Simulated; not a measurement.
# How long does CCSD(T) take for SiN2H9F?

SiN2H9F has 13 atoms, and is taken here as neutral and with spin multiplicity 1. A run at the CCSD(T)/def2-TZVPP level (261 basis functions) finished in 45 s, on 8 threads of an Intel Xeon Platinum 8488C (Sapphire Rapids). Every run below took under a minute.

Neighbour distances: Si–N 1.73 Å, Si–H 1.49 Å, F–H 0.98 Å, N–H 1.01 to 1.02 Å. No bond of normal length joins SiNH5, HF and NH3, which come within 1.57 Å. The geometry need not be a minimum. Single points, computed with an electronic-structure code. Hardware for each run: 8 threads of an Intel Xeon Platinum 8488C (Sapphire Rapids).

| Method | Basis | Energy (hartree) | Correlation energy (hartree) | HOMO–LUMO gap (eV) | Wall time | Notes |
| --- | --- | --- | --- | --- | --- | --- |
| LDA | def2-TZVPP (261 functions) | −501.63355 | – | – | 0.55 s |  |
| PBE-D4 | def2-TZVPP (261 functions) | −504.01741 | – | – | 0.75 s |  |
| B97M-V | def2-TZVPP (261 functions) | −504.27050 | – | – | 2.2 s |  |
| r²SCAN-D4 | def2-TZVPP (261 functions) | −504.27156 | – | – | 1.2 s |  |
| HF | STO-3G (33 functions) | −496.29111 | – | – | 0.11 s |  |
| B3LYP-D4 | def2-TZVPP (261 functions) | −504.45317 | – | – | 0.95 s |  |
| PBE0-D4 | def2-TZVPP (261 functions) | −504.05747 | – | 7.86 | 1.1 s |  |
| ωB97M-V | def2-TZVPP (261 functions) | −504.28966 | – | – | 2.4 s |  |
| B2PLYP | def2-TZVPP (261 functions) | −504.13859 | – | – | 2.0 s | 8 frozen orbitals |
| MP2 | def2-QZVPP (511 functions) | −503.61386 | −0.93972 | – | 8.5 s | 8 frozen orbitals |
| RPA@PBE | def2-TZVPP (261 functions) | −504.03541 | −1.43083 | – | 2.3 s | 8 frozen orbitals |
| CCSD(T) | def2-TZVPP (261 functions) | −503.59712 | −0.94249 | – | 45 s | 8 frozen orbitals |

With matching settings and hardware, B2PLYP/def2-TZVPP took about 0.89 times as long as B97M-V/def2-TZVPP, RPA@PBE/def2-TZVPP about as long and CCSD(T)/def2-TZVPP about 20 times. A ratio under one can come from fewer iterations or a quieter host. No ratio to B97M-V/def2-TZVPP is drawn for B3LYP-D4/def2-TZVPP or MP2/def2-QZVPP, because of different settings or a very short run.

The CCSD(T)/def2-TZVPP run was launched with `dft run in.yaml --threads 8 --pin off --events-out ev --progress --plain --max-ram 19148MiB`.

Each time is the wall time of a single run on a shared host, where other jobs can slow it. The program was a development build of December 2026, and later builds may differ in speed. Unless noted, its times include a search for a lower state from other starts. The results hold for the settings shown, and need not be converged.
